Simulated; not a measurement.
How long does r²SCAN take for Si2Cl2?

Si2Cl2 (SMILES Cl[Si]#[Si]Cl) has 4 atoms, and is taken here as neutral and with spin multiplicity 1. A run at the r²SCAN-D4/def2-SVP level (72 basis functions) finished in 0.66 s, on 1 thread of an AMD EPYC 9R45 (Zen 5). Every run below took under ten seconds.

Neighbour distances: Si–Cl 2.14 to 2.15 Å, Si–Si 2.30 Å. Single points, computed with an electronic-structure code. Hardware for each run: 1 thread of an AMD EPYC 9R45 (Zen 5).

Method     Basis                    Energy (hartree)  HOMO–LUMO gap (eV)  Wall time  Notes
r²SCAN-D4  def2-SVP (72 functions)  −1498.79568       0.94                0.66 s     no search from other starts
HF         STO-3G (36 functions)    −1480.38906       –                   0.10 s

No cost ratio is given, since the runs differ in settings.

The r²SCAN-D4/def2-SVP run was launched with:
    dft run input.yaml --threads 1 --pin off --max-ram 2610MiB --events-out events.jsonl --progress --plain --runs-dir runs

Times are wall-clock times, each measured once on a host shared with other jobs, which makes it rough. The program was a development build of December 2026, and later builds may differ in speed. Unless noted, its times include a search for a lower state from other starts. The results hold for the settings shown, and need not be converged.
